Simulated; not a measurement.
# What r²SCAN and CCSD(T) cost for C2HBSn

C2HBSn (SMILES B=C=[C]=[Sn]) has 5 atoms, and is taken here as neutral and with spin multiplicity 3, which need not be its ground state. A run at the CCSD(T)/def2-TZVPP level (157 basis functions) took 86 s, on 1 thread of an Arm Neoverse V2. Every run below took under five minutes.

Neighbour distances: Sn–C 2.03 Å, C–C 1.28 Å, B–C 1.38 Å, B–H 1.15 Å. Single points, run with an electronic-structure code. Settings: unrestricted. Hardware for each run: 1 thread of an Arm Neoverse V2.

| Method | Basis | Energy (hartree) | Wall time | Notes |
| --- | --- | --- | --- | --- |
| r²SCAN-D4 | def2-SVP (73 functions) | −315.77151 | 3.9 s | no search from other starts; core potential |
| HF | STO-3G (43 functions) | −6062.86876 | 34 s |  |

No ratio is drawn from the two times, since the runs differ in settings.

Another geometry was used too. Neighbour distances: Sn–C 2.06 Å, C–C 1.28 Å, B–C 1.39 Å, B–H 1.18 Å. Single point, run with an electronic-structure code. Settings: def2-TZVPP (157 functions); unrestricted; core potential. CCSD(T) (7 frozen orbitals) took 86 s on 1 thread of an Arm Neoverse V2. Result: energy −314.97155 hartree, correlation energy −0.70279 hartree.

⟨S²⟩ of the unrestricted determinant reaches 2.16, against 2.00 for a pure spin state.

The CCSD(T)/def2-TZVPP run was launched with `dft run input.yaml --threads 1 --pin off --max-ram 2610MiB --events-out events.jsonl --progress --plain --runs-dir runs`.

Each time is the wall time of a single run on a shared host, where other jobs can slow it. The times of the program are those of a development build of December 2026. Unless noted, its times include a search for a lower state from other starts. Results belong to these settings; their convergence is not shown here.
